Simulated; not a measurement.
# SnH4ClF: results and run times by method

SnH4ClF has 7 atoms, and is taken here as neutral and with spin multiplicity 1. A run at the CCSD(T)/def2-TZVPP level (179 basis functions) took 43 s, on 4 threads of an Arm Neoverse V1.

Neighbour distances: Sn–Cl 2.37 Å, Sn–H 1.69 to 1.70 Å, F–H 0.93 Å. No bond of normal length joins SnH3Cl and HF, which come within 2.18 Å. The geometry need not be a minimum. Single points, computed with an electronic-structure code. Settings: core potential. Hardware for each run: 4 threads of an Arm Neoverse V1.

| Method | Basis | Energy (hartree) | Correlation energy (hartree) | HOMO–LUMO gap (eV) | Wall time | Notes |
| --- | --- | --- | --- | --- | --- | --- |
| BLYP-D4 | def2-TZVPP (179 functions) | −776.76914 | – | – | 1.2 s |  |
| PBE-D4 | def2-TZVPP (179 functions) | −776.54297 | – | – | 1.1 s |  |
| B97M-V | def2-TZVPP (179 functions) | −776.68503 | – | – | 4.9 s |  |
| r²SCAN-D4 | def2-TZVPP (179 functions) | −776.84263 | – | – | 2.6 s |  |
| B3LYP-D4 | def2-TZVPP (179 functions) | −776.93783 | – | – | 1.4 s |  |
| PBE0-D4 | def2-TZVPP (179 functions) | −776.59401 | – | 7.87 | 1.6 s |  |
| ωB97M-V | def2-TZVPP (179 functions) | −776.72444 | – | – | 4.9 s |  |
| PBE-QIDH | def2-TZVPP (179 functions) | −776.30249 | – | – | 2.9 s | 10 frozen orbitals |
| MP2 | def2-QZVPP (329 functions) | −775.78359 | −1.05908 | – | 7.5 s | 10 frozen orbitals |
| RPA@PBE | def2-TZVPP (179 functions) | −775.89341 | −1.23521 | – | 2.8 s | 10 frozen orbitals |
| CCSD(T) | def2-TZVPP (179 functions) | −775.55663 | −0.85184 | – | 43 s | 10 frozen orbitals |

On like hardware and at like settings, PBE-QIDH/def2-TZVPP took about 2.5 times as long as PBE-D4/def2-TZVPP, RPA@PBE/def2-TZVPP about 2.4 times and CCSD(T)/def2-TZVPP about 37 times. No ratio to PBE-D4/def2-TZVPP is drawn for MP2/def2-QZVPP, since the runs differ in settings.

The CCSD(T)/def2-TZVPP run was launched with `dft run in.yaml --threads 4 --pin off --events-out ev --progress --plain --max-ram 9574MiB`.

Each time is the wall time of a single run on a host shared with other jobs, which makes it rough. The program was a development build of December 2026, and later builds may differ in speed. Unless noted, its times include a search for a lower state from other starts. The results hold for the settings shown, and need not be converged.
